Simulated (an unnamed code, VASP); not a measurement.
# Timings for BiTeBr: PBE, HSE06 and more

The system is a slab of composition BiTeBr. A run at the HSE06 level (3 atoms, 6×6×1 k mesh) finished in 7.2 min in the unnamed code, on 4 threads of an AMD EPYC (Zen 3).

Cell: 3 atoms, edges of 4.201, 4.201 and 31.029 Å, angles of 90°, 90° and 120°. Single points with forces and stress, run with the unnamed code. Settings: no spin polarisation.

| Method | Basis | k mesh | Gap (eV) | Largest force (eV/Å) | Wall time | Hardware | Notes |
| --- | --- | --- | --- | --- | --- | --- | --- |
| PBE | PAW, 420 eV | 6×6×1 | 1.85 | 0.164 | 4.7 s | 4 threads, Arm Neoverse N1 |  |
| r²SCAN | PAW, 500 eV | 12×12×1 | 2.09 | 0.008 | 41 s | 4 threads, AMD EPYC (Zen 3) | also bands on a path and fields on a grid |
| HSE06 | PAW, 420 eV | 6×6×1 | 2.42 | 0.161 | 7.2 min | 4 threads, AMD EPYC (Zen 3) | also bands on a path |
| HSE06 | PAW, 420 eV | 6×6×1 | 2.42 | 0.161 | 61 s | 1 × NVIDIA H100 + 2 threads, AMD EPYC 7R13 (Zen 3) | also bands on a path |
| PBE0 | PAW, 420 eV | 6×6×1 | 3.08 | 0.168 | 7.2 min | 4 threads, AMD EPYC (Zen 3) | also bands on a path |

No ratio to PBE is drawn for the higher levels, since the runs differ in hardware and settings. The gap is 0.57 eV wider with HSE06 (CPU) than with PBE.

The cell is the same as above. Single points with forces and stress, computed with VASP 6.6.1. Settings: a 6×6×1 k mesh; no spin polarisation. Each one ran with 1 MPI rank on an Intel Xeon.

| Method | Basis | Gap (eV) | Largest force (eV/Å) |
| --- | --- | --- | --- |
| PBE | PAW (Bi_d, Br, Te), 400 eV | 1.85 | 0.177 |
| r²SCAN | PAW (Bi_d, Br, Te), 440 eV | 2.09 | 0.015 |
| HSE06 | PAW (Bi_d, Br, Te), 400 eV | 2.44 | 0.178 |

From PBE to HSE06 the gap goes from 1.85 to 2.44 eV.

Another structure of this composition, at the start: 3 atoms, edges of 4.350, 4.350 and 30.527 Å, angles of 90°, 90° and 120°. Relaxations of the atoms and part of the cell, computed with the unnamed code. Settings: a 6×6×1 k mesh; no spin polarisation. Hardware for each run: 4 threads of an Arm Neoverse V1.

| Method | Basis | Gap (eV) | Wall time |
| --- | --- | --- | --- |
| PBEsol | PAW, 420 eV | 1.66 | 14 s |
| r²SCAN | PAW, 500 eV | 1.96 | 37 s |

No cost ratio is given, since the runs differ in settings.

Another structure of this composition, at the start: 3 atoms, edges of 4.321, 4.321 and 30.527 Å, angles of 90°, 90° and 120°. Relaxation of the atoms and part of the cell, run with the unnamed code. Settings: plane waves to 420 eV with PAW; a 6×6×1 k mesh; no spin polarisation. HSE06 took 8.9 min on 4 threads of an Arm Neoverse V1. Result: gap 2.21 eV.

The HSE06 (unnamed code, single point, CPU) run was launched with `dft run input.yaml --threads 4 --pin off --max-ram 5529MiB --backend cpu --events-out ev --progress --plain --runs-dir out`.

Each time is the wall time of a single run on a host shared with other jobs, which makes it rough. Other jobs may have used the GPU too. The times of the unnamed code are those of a development build of December 2026. Gaps lie between the cell's highest filled and lowest empty level on the k mesh. Results belong to these settings; their convergence is not shown here.
